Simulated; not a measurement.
# What LDA and CCSD(T) cost for GaHSBr2

GaHSBr2 (SMILES [SH][Ga]([Br])[Br]) has 5 atoms, and is taken here as neutral and with spin multiplicity 1. A run at the CCSD(T)/def2-TZVPP level (200 basis functions) finished in 59 s, on 4 threads of an Intel Xeon Platinum 8559C (Emerald Rapids).

Neighbour distances: Ga–Br 2.27 Å, Ga–S 2.18 Å, S–H 1.34 Å. Single points, run with an electronic-structure code. Each run used 4 threads of an Intel Xeon Platinum 8559C (Emerald Rapids).

| Method | Basis | Energy (hartree) | Correlation energy (hartree) | HOMO–LUMO gap (eV) | Dipole (D) | Wall time | Notes |
| --- | --- | --- | --- | --- | --- | --- | --- |
| LDA | def2-TZVPP (200 functions) | −7460.61915 | – | 4.19 | – | 1.6 s |  |
| BLYP-D4 | def2-TZVPP (200 functions) | −7472.26014 | – | 4.22 | – | 2.0 s |  |
| B97M-V | def2-TZVPP (200 functions) | −7470.73601 | – | 4.98 | – | 5.5 s |  |
| r²SCAN-D4 | def2-TZVPP (200 functions) | −7472.07007 | – | 4.89 | 1.21 | 3.4 s | also forces |
| HF | aug-pcseg-2 (250 functions) | −7466.42769 | – | – | – | 1.7 s | density fitting |
| BHLYP-D4 | def2-TZVPP (200 functions) | −7472.10145 | – | 8.43 | – | 3.0 s |  |
| HSE06-D4 | def2-TZVPP (200 functions) | −7471.15493 | – | 5.69 | – | 3.8 s |  |
| PBE0-D4 | def2-TZVPP (200 functions) | −7471.15365 | – | 6.46 | – | 4.7 s |  |
| PBE-QIDH | def2-TZVPP (200 functions) | −7470.11026 | – | – | – | 3.8 s | 32 frozen orbitals |
| MP2 | def2-QZVPP (367 functions) | −7468.36527 | −1.83512 | – | – | 13 s | 32 frozen orbitals |
| RPA@PBE | def2-TZVPP (200 functions) | −7467.72771 | −1.42083 | – | – | 3.0 s | 32 frozen orbitals |
| CCSD(T) | def2-TZVPP (200 functions) | −7467.37397 | −0.99290 | – | – | 59 s | 32 frozen orbitals |

At the same numerical settings on the same kind of machine, PBE-QIDH/def2-TZVPP took about 2.4 times as long as LDA/def2-TZVPP, RPA@PBE/def2-TZVPP about 1.8 times and CCSD(T)/def2-TZVPP about 36 times. No ratio to LDA/def2-TZVPP is drawn for r²SCAN-D4/def2-TZVPP or MP2/def2-QZVPP, since the runs differ in settings.

The CCSD(T)/def2-TZVPP run was launched with `dft run in.yaml --threads 4 --pin off --events-out ev --progress --plain --max-ram 10444MiB`.

Times are wall-clock times, each measured once on a shared host, where other jobs can slow it. The program was a development build of December 2026, and later builds may differ in speed. Unless noted, its times include a search for a lower state from other starts. The results hold for the settings shown, and need not be converged.
